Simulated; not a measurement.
# B7H6I at 8 levels of theory: results, times and hardware

B7H6I has 14 atoms, and is taken here with a charge of −2 and with spin multiplicity 1. A run at the RPA@PBE/def2-SVPD level (223 basis functions) took 6.5 s, on 4 threads of an Intel Xeon Platinum 8488C (Sapphire Rapids), building on an earlier run. Every run below took under a minute.

Neighbour distances: B–I 2.32 Å, B–B 1.63 to 1.85 Å, B–H 1.22 Å. Single points, run with an electronic-structure code. Settings: no search from other starts; core potential; started from an earlier run. Hardware for each run: 4 threads of an Intel Xeon Platinum 8488C (Sapphire Rapids).

| Method | Basis | Energy (hartree) | Correlation energy (hartree) | HOMO–LUMO gap (eV) | Wall time | Notes |
| --- | --- | --- | --- | --- | --- | --- |
| PBE-D4 | def2-TZVPD (372 functions) | −475.12769 | – | 1.71 | 4.6 s | also forces |
| B97M-V | def2-TZVPD (372 functions) | −475.50670 | – | 1.96 | 12 s |  |
| r²SCAN-D4 | def2-TZVPD (372 functions) | −475.41905 | – | 2.22 | 6.0 s |  |
| HF | def2-TZVPD (372 functions) | −472.95800 | – | 5.96 | 8.0 s |  |
| HSE06-D4 | def2-TZVPD (372 functions) | −475.18379 | – | 2.45 | 8.0 s |  |
| PBE0-D4 | def2-TZVPD (372 functions) | −475.20116 | – | 3.03 | 7.0 s |  |
| MP2 | def2-SVPD (223 functions) | −473.63392 | −0.85239 | – | 3.4 s | 11 frozen orbitals |
| RPA@PBE | def2-SVPD (223 functions) | −474.10609 | −1.37382 | – | 6.5 s | 11 frozen orbitals |

No ratio to PBE-D4/def2-TZVPD is drawn for the higher levels, since the runs differ in settings. The highest filled level lies above zero in at least one run, where the extra charge is then held only by the finite basis.

The RPA@PBE/def2-SVPD run was launched with `dft run in.yaml --threads 4 --pin off --events-out ev --progress --plain --max-ram 4787MiB`.

Times are wall-clock times, each measured once on a shared host, where other jobs can slow it. The program was a development build of December 2026, and later builds may differ in speed. Results belong to these settings; their convergence is not shown here.
